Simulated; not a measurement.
# C2H7GaO2 at 11 levels of theory: results, times and hardware

C2H7GaO2 has 12 atoms, and is taken here as neutral and with spin multiplicity 1. A run at the CCSD(T)/def2-TZVPP level (270 basis functions) finished in 8.0 min, on 4 threads of an Arm Neoverse V1. Every run below took under ten minutes.

Neighbour distances: Ga–O 1.87 to 2.14 Å, C–O 1.35 to 1.47 Å, Ga–H 1.56 to 1.57 Å, C–H 1.09 to 1.11 Å. Single points, computed with an electronic-structure code. Each run used 4 threads of an Arm Neoverse V1.

| Method | Basis | Energy (hartree) | Correlation energy (hartree) | HOMO–LUMO gap (eV) | Dipole (D) | Wall time | Notes |
| --- | --- | --- | --- | --- | --- | --- | --- |
| LDA | def2-TZVPP (270 functions) | −2150.95740 | – | 4.34 | – | 1.9 s |  |
| revPBE-D4 | def2-TZVPP (270 functions) | −2155.62576 | – | 4.60 | – | 3.1 s |  |
| B97M-V | def2-TZVPP (270 functions) | −2155.40703 | – | 5.09 | – | 16 s |  |
| r²SCAN-D4 | def2-TZVPP (270 functions) | −2155.68683 | – | 5.20 | 3.22 | 8.0 s | also forces |
| BHLYP-D4 | def2-TZVPP (270 functions) | −2155.67597 | – | 9.03 | – | 5.5 s |  |
| HSE06-D4 | def2-TZVPP (270 functions) | −2155.29802 | – | 6.07 | – | 5.5 s |  |
| PBE0-D4 | def2-TZVPP (270 functions) | −2155.31087 | – | 6.84 | – | 4.8 s |  |
| B2PLYP | def2-TZVPP (270 functions) | −2155.27948 | – | – | – | 8.5 s | 13 frozen orbitals |
| MP2 | def2-QZVPP (527 functions) | −2154.29299 | −1.36185 | – | – | 42 s | 13 frozen orbitals |
| RPA@PBE | def2-TZVPP (270 functions) | −2154.48020 | −1.68256 | – | – | 9.0 s | 13 frozen orbitals |
| CCSD(T) | def2-TZVPP (270 functions) | −2154.00378 | −1.12401 | – | – | 8.0 min | 13 frozen orbitals |

At the same numerical settings on the same kind of machine, B2PLYP/def2-TZVPP took about 4.6 times as long as LDA/def2-TZVPP, RPA@PBE/def2-TZVPP about 4.8 times and CCSD(T)/def2-TZVPP about 260 times. No ratio to LDA/def2-TZVPP is drawn for r²SCAN-D4/def2-TZVPP or MP2/def2-QZVPP, since the runs differ in settings.

The CCSD(T)/def2-TZVPP run was launched with `dft run in.yaml --threads 4 --pin off --events-out ev --progress --plain --max-ram 10444MiB`.

Each time is the wall time of a single run on a host shared with other jobs, which makes it rough. The program was a development build of December 2026, and later builds may differ in speed. Unless noted, its times include a search for a lower state from other starts. Results belong to these settings; their convergence is not shown here.
